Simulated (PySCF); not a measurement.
# Timings for C4H20GaSi4: KT3 and PBE0

C4H20GaSi4 has 29 atoms, and is taken here with a charge of +1 and with spin multiplicity 1. An NMR calculation at the PBE0/pcSseg-1 level (305 basis functions) needed 6.7 min in PySCF, on 1 thread of an Intel Xeon at 2.5 GHz. Every run below took under ten minutes.

Neighbour distances: Ga–C 2.06 to 2.13 Å, Si–C 1.91 to 1.92 Å, Si–H 1.46 to 1.47 Å, C–H 1.09 Å. NMR calculation with field gradients and a triplet excitation, computed with PySCF 2.14.0 (with in-house routines). Settings: pcSseg-1 (305 functions); density fitting. PBE0 took 6.7 min on 1 thread of an Intel Xeon at 2.5 GHz. Result: mean C shielding 58.7 ppm, mean H shielding 26.62 ppm, HOMO–LUMO gap 2.13 eV.

The geometry is the same as above. TDDFT calculation with polarisability, run with PySCF 2.14.0 (with in-house routines). Settings: def2-SVP (260 functions); density fitting; continuum solvent, water. KT3 (6 singlets and 2 triplets) took 2.9 min on 1 thread of an Intel Xeon at 2.5 GHz. Result: lowest singlet excitation 1.72 eV, HOMO–LUMO gap 0.92 eV.

Times are wall-clock times, each measured once on a host shared with other jobs, which makes it rough. The results hold for the settings shown, and need not be converged.
